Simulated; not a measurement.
# CH4InO2: results and run times by method

CH4InO2 (SMILES C[O][In][OH]) has 8 atoms, and is taken here as neutral and with spin multiplicity 2. A run at the CCSD(T)/def2-TZVPP level (199 basis functions) finished in 7.3 min, on 4 threads of an Arm Neoverse V1. Every run below took under ten minutes.

Neighbour distances: In–O 2.00 to 2.02 Å, C–O 1.40 Å, O–H 0.96 Å, C–H 1.10 Å. Single points, computed with an electronic-structure code. Settings: unrestricted; core potential. Hardware for each run: 4 threads of an Arm Neoverse V1.

| Method | Basis | Energy (hartree) | Correlation energy (hartree) | Dipole (D) | Wall time | Notes |
| --- | --- | --- | --- | --- | --- | --- |
| LDA | def2-TZVPP (199 functions) | −379.40328 | – | – | 2.1 s |  |
| revPBE-D4 | def2-TZVPP (199 functions) | −381.18508 | – | – | 3.4 s |  |
| B97M-V | def2-TZVPP (199 functions) | −381.12844 | – | – | 15 s |  |
| r²SCAN-D4 | def2-TZVPP (199 functions) | −381.15177 | – | 2.07 | 7.0 s | also forces |
| HSE06-D4 | def2-TZVPP (199 functions) | −380.95643 | – | – | 4.5 s |  |
| PBE0-D4 | def2-TZVPP (199 functions) | −380.96687 | – | – | 4.0 s |  |
| ωB97X-V | def2-TZVPP (199 functions) | −381.08403 | – | – | 11 s |  |
| B2PLYP | def2-TZVPP (199 functions) | −380.82876 | – | – | 10 s | 7 frozen orbitals |
| MP2 | def2-QZVPP (373 functions) | −380.38920 | −1.16433 | – | 41 s | 7 frozen orbitals |
| RPA@PBE | def2-TZVPP (199 functions) | −380.56077 | −1.41973 | – | 8.5 s | 7 frozen orbitals |
| CCSD(T) | def2-TZVPP (199 functions) | −380.18126 | −0.96765 | – | 7.3 min | 7 frozen orbitals |

No ratio to LDA/def2-TZVPP is drawn for the higher levels, because of different settings or searches for a lower state.

The CCSD(T)/def2-TZVPP run was launched with `dft run in.yaml --threads 4 --pin off --events-out ev --progress --plain --max-ram 10444MiB`.

Each time is the wall time of a single run on a shared host, where other jobs can slow it. The times of the program are those of a development build of December 2026. Unless noted, its times include a search for a lower state from other starts. Results belong to these settings; their convergence is not shown here.
